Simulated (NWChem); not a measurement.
# Timings for CH4ClFSSn: HF, PBE0 and more

CH4ClFSSn (SMILES C[S][SnH]([F])[Cl]) has 9 atoms, and is taken here as neutral and with spin multiplicity 1. A run at the PBE0/def2-SVP level (110 basis functions) finished in 61 s in NWChem, on 1 thread of an Intel Xeon Platinum 8259CL (Cascade Lake). Every run below took under five minutes.

Neighbour distances include: Sn–Cl 2.32 Å, Sn–S 2.36 Å, Sn–F 1.92 Å, C–S 1.82 Å. Single points with forces, run with NWChem 7.3.0. Settings: def2-SVP (110 functions); core potential. Each run used 1 thread of an Intel Xeon Platinum 8259CL (Cascade Lake).

| Method | Energy (hartree) | HOMO–LUMO gap (eV) | Dipole (D) | Wall time |
| --- | --- | --- | --- | --- |
| HF | −1209.72003 | 12.84 | 2.05 | 63 s |
| M06-2X | −1212.60221 | 8.43 | 1.86 | 76 s |
| PBE0 | −1212.32276 | – | 1.80 | 61 s |

No ratio to HF is drawn for M06-2X or PBE0, since the runs differ in settings.

The PBE0 run was launched with `nwchem a.nw > a.out`.

Times are wall-clock times, each measured once on a shared host, where other jobs can slow it. Results belong to these settings; their convergence is not shown here.
